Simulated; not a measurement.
# What r²SCAN and CCSD(T) cost for C4H6O3Se

C4H6O3Se (SMILES O=COCC(=O)C[SeH]) has 14 atoms, and is taken here as neutral and with spin multiplicity 1. A run at the CCSD(T)/def2-SVP level (160 basis functions) needed 89 s, on 4 threads of an Arm Neoverse V1.

Neighbour distances include: C–Se 1.98 Å, C–O 1.20 to 1.43 Å, C–C 1.51 to 1.53 Å, Se–H 1.48 Å. Single points, run with an electronic-structure code. Hardware for each run: 4 threads of an Arm Neoverse V1.

| Method | Basis | Energy (hartree) | Correlation energy (hartree) | Wall time | Notes |
| --- | --- | --- | --- | --- | --- |
| MP2 | def2-TZVPP (349 functions) | −2781.15676 | −1.61353 | 15 s | 16 frozen orbitals |
| CCSD(T) | def2-SVP (160 functions) | −2780.19688 | −1.39922 | 89 s | 16 frozen orbitals |

No ratio is drawn from the two times, since the runs differ in settings.

Another geometry was used too. Neighbour distances include: C–Se 1.98 Å, C–O 1.19 to 1.42 Å, C–C 1.50 to 1.53 Å, Se–H 1.44 Å. Single point, computed with an electronic-structure code. Settings: def2-SVP (160 functions); no search from other starts. r²SCAN-D4 took 3.6 s on 4 threads of an Arm Neoverse V1. Result: energy −2782.46592 hartree.

The CCSD(T)/def2-SVP run was launched with `dft run input.yaml --threads 4 --pin off --max-ram 7830MiB --events-out events.jsonl --progress --plain --runs-dir runs`.

Times are wall-clock times, each measured once on a shared host, where other jobs can slow it. The program was a development build of December 2026, and later builds may differ in speed. Unless noted, its times include a search for a lower state from other starts. Results belong to these settings; their convergence is not shown here.
